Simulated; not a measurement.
# Timings for CH9AlSi2: LDA and ωB97X

CH9AlSi2 has 13 atoms, and is taken here with a charge of +1 and with spin multiplicity 2. A run at the ωB97X/def2-TZVP level (196 basis functions) finished in 35 s, on 4 threads of an Intel Xeon Platinum 8375C (Ice Lake).

Neighbour distances include: Al–Si 2.46 Å, Si–C 1.88 Å, Si–H 1.49 to 1.50 Å, Al–H 1.60 Å. Single point, run with an electronic-structure code. Settings: aug-pcseg-2 (403 functions); unrestricted; no search from other starts. LDA took 3.4 s on 4 threads of an Intel Xeon Platinum 8375C (Ice Lake). Result: energy −860.83795 hartree.

Another geometry was used too. Neighbour distances include: Al–Si 2.36 Å, Si–C 1.81 Å, Si–H 1.43 to 1.44 Å, Al–H 1.53 Å. The geometry need not be a minimum. Single point, run with an electronic-structure code. Settings: def2-TZVP (196 functions); unrestricted. ωB97X took 35 s on 4 threads of an Intel Xeon Platinum 8375C (Ice Lake). Result: energy −864.58752 hartree.

The ωB97X/def2-TZVP run was launched with `dft run in.yaml --threads 4 --pin off --events-out ev --progress --plain --max-ram 10444MiB`.

Times are wall-clock times, each measured once on a host shared with other jobs, which makes it rough. The times of the program are those of a development build of December 2026. Unless noted, its times include a search for a lower state from other starts. The results hold for the settings shown, and need not be converged.
